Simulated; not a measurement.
# Timings for C2H4OSi: BLYP, CCSD(T) and more

C2H4OSi (SMILES [SiH3]C1=CO1) has 8 atoms, and is taken here as neutral and with spin multiplicity 1. A run at the CCSD(T)/def2-TZVPP level (191 basis functions) needed 56 s, on 2 threads of an Arm Neoverse V1. Every run below took under a minute.

Neighbour distances include: Si–C 1.81 Å, C–O 1.32 to 1.75 Å, C–C 1.29 Å, Si–H 1.48 Å. Single points, computed with an electronic-structure code. Each run used 2 threads of an Arm Neoverse V1.

| Method | Basis | Energy (hartree) | Correlation energy (hartree) | HOMO–LUMO gap (eV) | Dipole (D) | Wall time | Notes |
| --- | --- | --- | --- | --- | --- | --- | --- |
| BLYP-D4 | def2-TZVPP (191 functions) | −443.23698 | – | 2.51 | – | 2.2 s |  |
| revPBE-D4 | def2-TZVPP (191 functions) | −443.18130 | – | 2.52 | – | 2.1 s |  |
| B97M-V | def2-TZVPP (191 functions) | −443.16785 | – | 3.14 | – | 9.0 s |  |
| r²SCAN-D4 | def2-TZVPP (191 functions) | −443.15235 | – | 2.94 | 1.91 | 4.3 s | also forces |
| HSE06-D4 | def2-TZVPP (191 functions) | −442.94740 | – | 4.09 | – | 3.1 s |  |
| PBE0-D4 | def2-TZVPP (191 functions) | −442.96193 | – | 4.88 | – | 2.8 s |  |
| r²SCAN0-D4 | def2-TZVPP (191 functions) | −443.11831 | – | 5.17 | – | 4.4 s |  |
| PBE-QIDH | def2-TZVPP (191 functions) | −442.84370 | – | – | – | 5.5 s | 8 frozen orbitals |
| MP2 | def2-QZVPP (361 functions) | −442.51362 | −0.72221 | – | – | 18 s | 8 frozen orbitals |
| RPA@PBE | def2-TZVPP (191 functions) | −442.83399 | −1.11726 | – | – | 4.6 s | 8 frozen orbitals |
| CCSD(T) | def2-TZVPP (191 functions) | −442.51129 | −0.73611 | – | – | 56 s | 8 frozen orbitals |

At the same numerical settings on the same kind of machine, PBE-QIDH/def2-TZVPP took about 2.5 times as long as BLYP-D4/def2-TZVPP, RPA@PBE/def2-TZVPP about 2.1 times and CCSD(T)/def2-TZVPP about 25 times. No ratio to BLYP-D4/def2-TZVPP is drawn for r²SCAN-D4/def2-TZVPP or MP2/def2-QZVPP, since the runs differ in settings.

The CCSD(T)/def2-TZVPP run was launched with `dft run in.yaml --threads 2 --pin off --events-out ev --progress --plain --max-ram 4352MiB`.

Each time is the wall time of a single run on a shared host, where other jobs can slow it. The program was a development build of December 2026, and later builds may differ in speed. Unless noted, its times include a search for a lower state from other starts. Results belong to these settings; their convergence is not shown here.
